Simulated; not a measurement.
# How long does CCSD(T) take for C5H5N3?

C5H5N3 (SMILES Cc1[nH]cnc1C#N) has 13 atoms, and is taken here as neutral and with spin multiplicity 1. A run at the CCSD(T)/def2-SVP level (137 basis functions) finished in 50 s, on 2 threads of an Arm Neoverse V2. Every run below took under a minute.

Neighbour distances: C–N 1.17 to 1.38 Å, C–C 1.39 to 1.48 Å, N–H 1.01 Å, C–H 1.09 to 1.10 Å. Single points, computed with an electronic-structure code. Each run used 2 threads of an Arm Neoverse V2.

| Method | Basis | Energy (hartree) | Correlation energy (hartree) | Wall time | Notes |
| --- | --- | --- | --- | --- | --- |
| MP2 | def2-TZVPP (318 functions) | −357.09839 | −1.37813 | 15 s | 8 frozen orbitals |
| CCSD(T) | def2-SVP (137 functions) | −356.53429 | −1.21436 | 50 s | 8 frozen orbitals |

No cost ratio is given, since the runs differ in settings.

Another geometry was used too. Neighbour distances: C–N 1.15 to 1.37 Å, C–C 1.38 to 1.48 Å, N–H 1.01 Å, C–H 1.07 to 1.09 Å. Single point, run with an electronic-structure code. Settings: def2-SVP (137 functions); no search from other starts. r²SCAN-D4 took 3.0 s on 2 threads of an Arm Neoverse V2. Result: energy −357.31748 hartree, HOMO–LUMO gap 4.97 eV.

The CCSD(T)/def2-SVP run was launched with `dft run input.yaml --threads 2 --pin off --max-ram 5220MiB --events-out events.jsonl --progress --plain --runs-dir runs`.

Each time is the wall time of a single run on a shared host, where other jobs can slow it. The times of the program are those of a development build of December 2026. Unless noted, its times include a search for a lower state from other starts. Results belong to these settings; their convergence is not shown here.
